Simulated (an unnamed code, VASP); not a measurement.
# Ca2PtS3: results and run times by method

The system is a crystal of composition Ca2PtS3. A relaxation of cell and atoms at the r²SCAN+rVV10 level (6 atoms, 8×8×8 k mesh) took 3.7 min in the unnamed code, on 2 threads of an Arm Neoverse V2.

Starting cell: 6 atoms, space group Imm2, edges of 7.888 Å, angles of 147.6°, 43.5° and 151.8°, 20.70 Å³ per atom. Relaxation of cell and atoms, run with the unnamed code. Further output: fields on a grid. Settings: plane waves to 500 eV with PAW; an 8×8×8 k mesh; no spin polarisation. r²SCAN+rVV10 took 3.7 min on 2 threads of an Arm Neoverse V2. Result: relaxed volume 21.07 Å³/atom, gap 0.62 eV.

The cell is the same as at the start above. Single point with forces, stress and fields on a grid, computed with VASP 6.6.1. Settings: plane waves to 500 eV with PAW (Ca_sv, Pt, S); a 6×6×6 k mesh; no spin polarisation; PBEsol. Result: gap 0.37 eV, pressure 0.1 GPa, largest force 0.014 eV/Å.

The r²SCAN+rVV10 run was launched with `dft run input.yaml --threads 2 --pin off --max-ram 2211MiB --backend cpu --events-out ev --progress --plain --runs-dir out`.

Times are wall-clock times, each measured once on a host shared with other jobs, which makes it rough. The times of the unnamed code are those of a development build of December 2026. Gaps are read on the k mesh, which can miss the band edges. The results hold for the settings shown, and need not be converged.
